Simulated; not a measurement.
# The cost of calculations on Cu3H6

Cu3H6 has 9 atoms, and is taken here with a charge of −1 and with spin multiplicity 3, which need not be its ground state. A run at the PBE0-D4/def2-TZVPD level (198 basis functions) needed 31 s, on 4 threads of an Arm Neoverse V1. Every run below took under a minute.

Neighbour distances: Cu–Cu 2.47 Å, Cu–H 1.51 to 1.71 Å. Single points, computed with an electronic-structure code. Settings: def2-TZVPD (198 functions); unrestricted; no search from other starts. Hardware for each run: 4 threads of an Arm Neoverse V1.

| Method | Energy (hartree) | Wall time | Notes |
| --- | --- | --- | --- |
| PBE-D4 | −4924.42278 | 9.5 s | started from an earlier run |
| r²SCAN-D4 | −4925.12136 | 23 s | started from an earlier run |
| PBE0-D4 | −4924.37802 | 31 s |  |

No ratio to PBE-D4 is drawn for r²SCAN-D4 or PBE0-D4, because of different settings or a start from an earlier run. The highest filled level lies above zero in at least one run, where the extra charge is then held only by the finite basis.

The PBE0-D4 run was launched with `dft run in.yaml --threads 4 --pin off --events-out ev --progress --plain --max-ram 3916MiB`.

Each time is the wall time of a single run on a host shared with other jobs, which makes it rough. The program was a development build of December 2026, and later builds may differ in speed. The results hold for the settings shown, and need not be converged.
